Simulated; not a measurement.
# C2H6FNSi2: results and run times by method

C2H6FNSi2 (SMILES C#C[SiH2]N[SiH2]F) has 12 atoms, and is taken here as neutral and with spin multiplicity 1. A run at the CCSD(T)/def2-SVP level (122 basis functions) needed 20 s, on 2 threads of an Intel Xeon at 2.7 GHz. Every run below took under a minute.

Neighbour distances include: Si–F 1.64 Å, Si–N 1.73 to 1.76 Å, Si–C 1.84 Å, C–C 1.23 Å. Single points, computed with an electronic-structure code. Hardware for each run: 2 threads of an Intel Xeon at 2.7 GHz.

| Method | Basis | Energy (hartree) | Correlation energy (hartree) | Wall time | Notes |
| --- | --- | --- | --- | --- | --- |
| MP2 | def2-TZVPP (292 functions) | −812.18322 | −1.00360 | 9.9 s | 14 frozen orbitals |
| CCSD(T) | def2-SVP (122 functions) | −811.55239 | −0.87112 | 20 s | 14 frozen orbitals |

No cost ratio is given, since the runs differ in settings.

Another geometry was used too. Neighbour distances include: Si–F 1.61 Å, Si–N 1.72 to 1.74 Å, Si–C 1.86 Å, C–C 1.20 Å. Single point, run with an electronic-structure code. Settings: def2-SVP (122 functions); no search from other starts. r²SCAN-D4 took 1.8 s on 2 threads of an Intel Xeon at 2.7 GHz. Result: energy −812.90299 hartree.

The CCSD(T)/def2-SVP run was launched with `dft run input.yaml --threads 2 --pin off --max-ram 4350MiB --events-out events.jsonl --progress --plain --runs-dir runs`.

Each time is the wall time of a single run on a host shared with other jobs, which makes it rough. The times of the program are those of a development build of December 2026. Unless noted, its times include a search for a lower state from other starts. Results belong to these settings; their convergence is not shown here.
